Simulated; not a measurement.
# How long does r²SCAN take for Sn2GeH6?

Sn2GeH6 has 9 atoms, and is taken here as neutral and with spin multiplicity 1. A run at the r²SCAN-D4/def2-SVP level (114 basis functions) took 1.4 s, on 2 threads of an Intel Xeon 6975P-C (Granite Rapids).

Neighbour distances: Sn–Ge 2.89 Å, Sn–H 1.91 to 2.09 Å, Ge–H 1.59 to 1.87 Å. Single points, run with an electronic-structure code. Hardware for each run: 2 threads of an Intel Xeon 6975P-C (Granite Rapids).

| Method | Basis | Energy (hartree) | HOMO–LUMO gap (eV) | Wall time | Notes |
| --- | --- | --- | --- | --- | --- |
| r²SCAN-D4 | def2-SVP (114 functions) | −2508.96123 | 1.29 | 1.4 s | no search from other starts; core potential |
| HF | STO-3G (78 functions) | −13981.48271 | – | 1.4 s |  |

No ratio is drawn from the two times, since the runs differ in settings.

The r²SCAN-D4/def2-SVP run was launched with `dft run input.yaml --threads 2 --pin off --max-ram 4350MiB --events-out events.jsonl --progress --plain --runs-dir runs`.

Each time is the wall time of a single run on a shared host, where other jobs can slow it. The program was a development build of December 2026, and later builds may differ in speed. Unless noted, its times include a search for a lower state from other starts. Results belong to these settings; their convergence is not shown here.
